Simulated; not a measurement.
# B7H7O at 9 levels of theory: results, times and hardware

B7H7O has 15 atoms, and is taken here with a charge of −2 and with spin multiplicity 1. A run at the RPA@PBE/def2-TZVPD level (362 basis functions) took 21 s, on 4 threads of an Arm Neoverse V1, building on an earlier run. Every run below took under a minute.

Neighbour distances: B–O 1.47 Å, B–B 1.65 to 1.86 Å, O–H 0.96 Å, B–H 1.23 Å. Single points, computed with an electronic-structure code. Settings: no search from other starts. Hardware for each run: 4 threads of an Arm Neoverse V1.

| Method | Basis | Energy (hartree) | Correlation energy (hartree) | HOMO–LUMO gap (eV) | Wall time | Notes |
| --- | --- | --- | --- | --- | --- | --- |
| BLYP-D4 | def2-TZVPD (362 functions) | −253.41128 | – | 1.80 | 7.5 s | started from an earlier run |
| PBE-D4 | def2-TZVPD (362 functions) | −253.17792 | – | 1.87 | 8.0 s | started from an earlier run; also forces |
| r²SCAN-D4 | def2-TZVPD (362 functions) | −253.38094 | – | 2.46 | 11 s | started from an earlier run |
| HF | STO-3G (47 functions) | −248.24453 | – | 18.17 | 0.20 s |  |
| LC-ωPBE | def2-TZVPD (362 functions) | −253.34516 | – | 6.66 | 9.0 s | started from an earlier run |
| PBE0-D4 | def2-TZVPD (362 functions) | −253.22219 | – | 3.30 | 12 s | started from an earlier run |
| r²SCANh-D4 | def2-TZVPD (362 functions) | −253.37461 | – | 2.95 | 14 s | started from an earlier run |
| MP2 | def2-TZVPD (362 functions) | −252.80212 | −1.06911 | – | 16 s | 8 frozen orbitals; started from an earlier run |
| RPA@PBE | def2-TZVPD (362 functions) | −253.39133 | −1.71844 | – | 21 s | 8 frozen orbitals; started from an earlier run |

No ratio to PBE-D4/def2-TZVPD is drawn for the higher levels, since the runs differ in settings. The highest filled level lies above zero in at least one run, where the extra charge is then held only by the finite basis.

The RPA@PBE/def2-TZVPD run was launched with `dft run in.yaml --threads 4 --pin off --events-out ev --progress --plain --max-ram 4787MiB`.

Times are wall-clock times, each measured once on a host shared with other jobs, which makes it rough. The program was a development build of December 2026, and later builds may differ in speed. Results belong to these settings; their convergence is not shown here.
